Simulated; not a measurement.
SiCl2F2: results and run times by method

SiCl2F2 (SMILES F[Si](F)(Cl)Cl) has 5 atoms, and is taken here as neutral and with spin multiplicity 1. A run at the CCSD(T)/def2-QZVPP level (324 basis functions) took 8.0 s, on one NVIDIA H100 GPU and 2 threads of an AMD EPYC 7R13 (Zen 3). Every run below took under ten seconds.

Neighbour distances: Si–Cl 2.01 Å, Si–F 1.57 Å. Single points, run with an electronic-structure code.

Method     Basis                         Energy (hartree)  Correlation energy (hartree)  HOMO–LUMO gap (eV)  Dipole (D)  Wall time  Hardware                                            Notes
LDA        def2-TZVPP (188 functions)    −1404.57373       –                             7.35                –           1.3 s      2 threads, AMD EPYC 7R13 (Zen 3)
revPBE-D4  def2-TZVPP (188 functions)    −1409.66179       –                             7.58                –           2.0 s      2 threads, AMD EPYC 7R13 (Zen 3)
B97M-V     def2-TZVPP (188 functions)    −1409.57520       –                             8.52                –           7.0 s      2 threads, AMD EPYC 7R13 (Zen 3)
r²SCAN-D4  def2-TZVPP (188 functions)    −1409.79575       –                             8.39                0.63        4.7 s      2 threads, AMD EPYC 7R13 (Zen 3)                    also forces
HSE06-D4   def2-TZVPP (188 functions)    −1409.31823       –                             9.26                –           4.4 s      2 threads, AMD EPYC 7R13 (Zen 3)
PBE0-D4    def2-TZVPP (188 functions)    −1409.34793       –                             10.04               –           3.5 s      2 threads, AMD EPYC 7R13 (Zen 3)
ωB97X-V    def2-TZVPP (188 functions)    −1409.70581       –                             14.79               –           7.5 s      2 threads, AMD EPYC 7R13 (Zen 3)
B2PLYP     def2-TZVPP (188 functions)    −1409.47982       –                             –                   –           5.5 s      2 threads, AMD EPYC 7R13 (Zen 3)                    17 frozen orbitals
MP2        ANO-RCC-VTZP (162 functions)  −1411.80343       −0.98515                      –                   –           7.5 s      2 threads, AMD EPYC 7R13 (Zen 3)                    17 frozen orbitals
RPA@PBE    def2-TZVPP (188 functions)    −1408.64717       −1.51658                      –                   –           4.0 s      2 threads, AMD EPYC 7R13 (Zen 3)                    17 frozen orbitals
CCSD(T)    def2-TZVPP (188 functions)    −1408.24314       −1.04813                      –                   –           3.5 s      1 × NVIDIA H100 + 2 threads, AMD EPYC 7R13 (Zen 3)  17 frozen orbitals
CCSD(T)    def2-QZVPP (324 functions)    −1408.38705       −1.14712                      –                   –           8.0 s      1 × NVIDIA H100 + 2 threads, AMD EPYC 7R13 (Zen 3)  17 frozen orbitals

No ratio to LDA/def2-TZVPP is drawn for the higher levels, because of different hardware or settings or possibly different loads on the hosts.

The CCSD(T)/def2-QZVPP run was launched with:
    dft run in.yaml --threads 2 --pin off --events-out ev --progress --plain --max-ram 22528MiB --backend cuda --devices 0, --max-vram 18GiB

Times are wall-clock times, each measured once on a host shared with other jobs, which makes it rough. Other jobs may have used the GPU too. The program was a development build of December 2026, and later builds may differ in speed. Unless noted, its times include a search for a lower state from other starts. The results hold for the settings shown, and need not be converged.
